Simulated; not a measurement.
# The cost of calculations on TeO3

The system is a crystal of composition TeO3. A run at the HSE06 level (16 atoms, 4×2×4 k mesh) took 94 s, on one NVIDIA H100 GPU and 2 threads of an AMD EPYC 7R13 (Zen 3).

Cell: 16 atoms, space group Pnma, edges of 5.201, 7.252 and 5.005 Å, angles of 90°, 11.80 Å³ per atom. Single points with forces, stress and bands on a path, computed with an electronic-structure code. Settings: no spin polarisation. Each run used one NVIDIA H100 GPU and 2 threads of an AMD EPYC 7R13 (Zen 3).

| Method | Basis | k mesh | Gap (eV) | Pressure (GPa) | Largest force (eV/Å) | Wall time |
| --- | --- | --- | --- | --- | --- | --- |
| PBE | PAW, 420 eV | 6×4×6 | 1.51 | 9.7 | 0.370 | 27 s |
| r²SCAN | PAW, 500 eV | 6×4×6 | 1.92 | 0.0 | 0.003 | 28 s |
| HSE06 | PAW, 420 eV | 4×2×4 | 2.88 | −2.8 | 0.203 | 94 s |
| PBE0 | PAW, 420 eV | 4×2×4 | 3.61 | −2.9 | 0.204 | 94 s |

No ratio to PBE is drawn for r²SCAN, HSE06 or PBE0, since the runs differ in settings.

Starting cell: 16 atoms, space group Pnma, edges of 5.279, 7.379 and 5.112 Å, angles of 90°, 12.45 Å³ per atom. Relaxation of cell and atoms, run with an electronic-structure code. Settings: plane waves to 500 eV with PAW; a 4×4×4 k mesh; no spin polarisation. r²SCAN took 39 s on one NVIDIA H100 GPU and 2 threads of an AMD EPYC 7R13 (Zen 3). Result: relaxed volume 11.80 Å³/atom, gap 1.92 eV.

Each time is the wall time of a single run on a host shared with other jobs, which makes it rough. Other jobs may have used the GPU too. The program was a development build of December 2026, and later builds may differ in speed. Gaps are read on the k mesh, which can miss the band edges. Results belong to these settings; their convergence is not shown here.
